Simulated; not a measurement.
The cost of calculations on Al2NH5O4

Al2NH5O4 has 12 atoms, and is taken here as neutral and with spin multiplicity 3, which need not be its ground state. A run at the PBE0-D4/def2-TZVP level (259 basis functions) took 15 s, on 2 threads of an AMD EPYC 7R13 (Zen 3).

Neighbour distances include: Al–Al 2.69 Å, Al–O 1.68 to 1.98 Å, Al–N 1.74 to 1.87 Å, O–H 0.96 Å. Single points, run with an electronic-structure code. Settings: def2-TZVP (259 functions); unrestricted; no search from other starts. Each run used 2 threads of an AMD EPYC 7R13 (Zen 3).

Method     Energy (hartree)  Wall time  Notes
PBE-D4     −843.21346        8.5 s      started from an earlier run
r²SCAN-D4  −843.64142        16 s       started from an earlier run
PBE0-D4    −843.24814        15 s

No ratio to PBE-D4 is drawn for r²SCAN-D4 or PBE0-D4, because of different settings or a start from an earlier run.

The PBE0-D4 run was launched with:
    dft run in.yaml --threads 2 --pin off --events-out ev --progress --plain --max-ram 32768MiB --backend cpu

Times are wall-clock times, each measured once on a shared host, where other jobs can slow it. The times of the program are those of a development build of December 2026. Results belong to these settings; their convergence is not shown here.
